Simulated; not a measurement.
Timings for CH6GeSn: HF and r²SCAN

CH6GeSn (SMILES [GeH3][CH2][SnH]) has 9 atoms, and is taken here as neutral and with spin multiplicity 1. A run at the r²SCAN-D4/def2-SVP level (102 basis functions) needed 3.3 s, on 2 threads of an Intel Xeon at 2.5 GHz (Skylake/Cascade Lake). Every run below took under ten seconds.

Neighbour distances include: Sn–C 2.25 Å, Ge–C 1.97 Å, Sn–H 1.81 Å, Ge–H 1.49 to 1.50 Å. Single points, run with an electronic-structure code. Hardware for each run: 2 threads of an Intel Xeon at 2.5 GHz (Skylake/Cascade Lake).

Method     Basis                     Energy (hartree)  Wall time  Notes
r²SCAN-D4  def2-SVP (102 functions)  −2332.72442       3.3 s      no search from other starts; core potential
HF         STO-3G (56 functions)     −8055.91500       1.8 s

No cost ratio is given, since the runs differ in settings.

The r²SCAN-D4/def2-SVP run was launched with:
    dft run input.yaml --threads 2 --pin off --max-ram 4350MiB --events-out events.jsonl --progress --plain --runs-dir runs

Times are wall-clock times, each measured once on a shared host, where other jobs can slow it. The times of the program are those of a development build of December 2026. Unless noted, its times include a search for a lower state from other starts. Results belong to these settings; their convergence is not shown here.
